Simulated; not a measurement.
# W2Se at 2 levels of theory: results, times and hardware

The system is a crystal of composition W2Se. A run at the r²SCAN level (3 atoms, 12×12×12 k mesh) took 31 s, on 1 thread of an Intel Xeon at 2.7 GHz. Every run below took under five minutes.

Cell: 3 atoms, space group R-3m, edges of 6.186 Å, angles of 29.8°, 17.25 Å³ per atom. Single points with forces and stress, computed with an electronic-structure code. Settings: a 12×12×12 k mesh; no spin polarisation. Each one ran with 1 thread of an Intel Xeon at 2.7 GHz.
- PBE (plane waves to 420 eV with PAW; also bands on a path, DOS, Bader charges, populations and fields on a grid): 70 s; no gap, pressure 0.0 GPa, largest force 0.007 eV/Å
- r²SCAN (plane waves to 500 eV with PAW): 31 s; no gap, pressure −2.9 GPa, largest force 0.188 eV/Å

No cost ratio is given, since the runs differ in settings.

The r²SCAN run was launched with `dft run input.yaml --threads 1 --pin off --max-ram 2560MiB --backend cpu --events-out ev --progress --plain --runs-dir out`.

Times are wall-clock times, each measured once on a shared host, where other jobs can slow it. The times of the program are those of a development build of December 2026. Results belong to these settings; their convergence is not shown here.
